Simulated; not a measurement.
# BSnSiH3ClF: results and run times by method

BSnSiH3ClF (SMILES B[Si](F)=[SnH][Cl]) has 8 atoms, and is taken here as neutral and with spin multiplicity 1. A run at the r²SCAN-D4/def2-SVP level (105 basis functions) needed 1.9 s, on 2 threads of an Intel Xeon 6975P-C (Granite Rapids).

Neighbour distances include: Sn–Cl 2.42 Å, Sn–Si 2.95 Å, Si–F 1.65 Å, B–Si 1.96 Å. Single points, run with an electronic-structure code. Each run used 2 threads of an Intel Xeon 6975P-C (Granite Rapids).
- r²SCAN-D4 (def2-SVP, 105 functions; no search from other starts; core potential): 1.9 s; energy −1090.07565 hartree, HOMO–LUMO gap 0.83 eV
- HF (STO-3G, 58 functions): 0.66 s; energy −6827.53130 hartree

No cost ratio is given, since the runs differ in settings.

The r²SCAN-D4/def2-SVP run was launched with `dft run input.yaml --threads 2 --pin off --max-ram 4350MiB --events-out events.jsonl --progress --plain --runs-dir runs`.

Times are wall-clock times, each measured once on a host shared with other jobs, which makes it rough. The program was a development build of December 2026, and later builds may differ in speed. Unless noted, its times include a search for a lower state from other starts. The results hold for the settings shown, and need not be converged.
